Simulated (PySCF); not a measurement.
# The cost of calculations on C6H8OS

C6H8OS (SMILES CC(S)c1ccco1) has 16 atoms, and is taken here as neutral and with spin multiplicity 1. An NMR calculation at the PBE0/pcSseg-1 level (183 basis functions) took 20 s in PySCF, on 1 thread of an Arm Neoverse V2.

Neighbour distances include: C–S 1.85 Å, C–O 1.34 to 1.35 Å, C–C 1.36 to 1.52 Å, S–H 1.33 Å. NMR calculations, run with PySCF 2.14.0 (with in-house routines). Settings: pcSseg-1 (183 functions); density fitting. Each run used 1 thread of an Arm Neoverse V2.
- OPBE: 30 s; mean C shielding 91.8 ppm, mean H shielding 27.76 ppm, HOMO–LUMO gap 4.29 eV
- PBE0 (also field gradients): 20 s; mean C shielding 85.4 ppm, mean H shielding 27.81 ppm, HOMO–LUMO gap 6.23 eV
- ωB97X-D (also field gradients): 26 s; mean C shielding 84.7 ppm, mean H shielding 27.94 ppm, HOMO–LUMO gap 9.79 eV

No ratio to OPBE is drawn for PBE0 or ωB97X-D, since the runs differ in settings.

Times are wall-clock times, each measured once on a host shared with other jobs, which makes it rough. Results belong to these settings; their convergence is not shown here.
